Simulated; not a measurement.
# GaBSiH6S at 11 levels of theory: results, times and hardware

GaBSiH6S (SMILES [SiH3]B[S][GaH2]) has 10 atoms, and is taken here as neutral and with spin multiplicity 1. A run at the CCSD(T)/def2-TZVPP level (247 basis functions) needed 2.2 min, on 4 threads of an Arm Neoverse V1. Every run below took under five minutes.

Neighbour distances include: Ga–S 2.29 Å, B–S 1.76 Å, B–Si 2.00 Å, Ga–H 1.56 Å. Single points, computed with an electronic-structure code. Each one ran with 4 threads of an Arm Neoverse V1.

| Method | Basis | Energy (hartree) | Correlation energy (hartree) | HOMO–LUMO gap (eV) | Dipole (D) | Wall time | Notes |
| --- | --- | --- | --- | --- | --- | --- | --- |
| BLYP-D4 | def2-TZVPP (247 functions) | −2641.10345 | – | 3.66 | – | 2.7 s |  |
| revPBE-D4 | def2-TZVPP (247 functions) | −2640.78984 | – | 3.64 | – | 2.5 s |  |
| B97M-V | def2-TZVPP (247 functions) | −2640.52139 | – | 4.06 | – | 11 s |  |
| r²SCAN-D4 | def2-TZVPP (247 functions) | −2640.96591 | – | 4.01 | 1.37 | 6.0 s | also forces |
| HSE06-D4 | def2-TZVPP (247 functions) | −2640.48206 | – | 4.80 | – | 4.5 s |  |
| PBE0-D4 | def2-TZVPP (247 functions) | −2640.49964 | – | 5.58 | – | 4.2 s |  |
| ωB97X-V | def2-TZVPP (247 functions) | −2640.75795 | – | 9.93 | – | 10 s |  |
| PBE-QIDH | def2-TZVPP (247 functions) | −2639.97890 | – | – | – | 7.0 s | 20 frozen orbitals |
| MP2 | def2-QZVPP (466 functions) | −2638.92268 | −0.92040 | – | – | 24 s | 20 frozen orbitals |
| RPA@PBE | def2-TZVPP (247 functions) | −2639.00055 | −1.13518 | – | – | 4.7 s | 20 frozen orbitals |
| CCSD(T) | def2-TZVPP (247 functions) | −2638.66474 | −0.72392 | – | – | 2.2 min | 20 frozen orbitals |

With matching settings and hardware, PBE-QIDH/def2-TZVPP took about 2.6 times as long as BLYP-D4/def2-TZVPP, RPA@PBE/def2-TZVPP about 1.8 times and CCSD(T)/def2-TZVPP about 49 times. No ratio to BLYP-D4/def2-TZVPP is drawn for r²SCAN-D4/def2-TZVPP or MP2/def2-QZVPP, since the runs differ in settings.

The CCSD(T)/def2-TZVPP run was launched with `dft run in.yaml --threads 4 --pin off --events-out ev --progress --plain --max-ram 10444MiB`.

Each time is the wall time of a single run on a host shared with other jobs, which makes it rough. The times of the program are those of a development build of December 2026. Unless noted, its times include a search for a lower state from other starts. Results belong to these settings; their convergence is not shown here.
